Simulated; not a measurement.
# What PBE and PBE0 cost for AlH4SCl

AlH4SCl has 7 atoms, and is taken here as neutral and with spin multiplicity 1. A geometry optimisation at the PBE0-D4/def2-SVP level (74 basis functions) needed 22 s, on 1 thread of an AMD EPYC 9R45 (Zen 5). Every run below took under a minute.

Neighbour distances at the start: Al–Cl 2.20 Å, S–H 1.35 to 1.38 Å, Al–H 1.58 Å. No bond of normal length joins AlH2Cl and H2S, which come within 2.57 Å. Geometry optimisation, computed with an electronic-structure code. Settings: def2-SVP (74 functions). PBE0-D4 took 22 s on 1 thread of an AMD EPYC 9R45 (Zen 5). Result: energy −1102.53843 hartree, dipole 3.89 D.

Neighbour distances at the start: Al–Cl 2.21 Å, S–H 1.36 to 1.39 Å, Al–H 1.59 to 1.60 Å. No bond of normal length joins AlH2Cl and H2S, which come within 2.58 Å. Geometry optimisation, run with an electronic-structure code. Settings: 6-31G* (65 functions). PBE-D4 took 39 s on 1 thread of an Intel Xeon Platinum 8259CL (Cascade Lake). Result: energy −1102.72513 hartree, dipole 4.03 D.

The PBE0-D4/def2-SVP run was launched with `dft run input.yaml --threads 1 --pin off --max-ram 2048MiB --backend cpu --events-out ev --progress --plain --runs-dir out`.

Times are wall-clock times, each measured once on a shared host, where other jobs can slow it. The program was a development build of December 2026, and later builds may differ in speed. Unless noted, its times include a search for a lower state from other starts. Results belong to these settings; their convergence is not shown here.
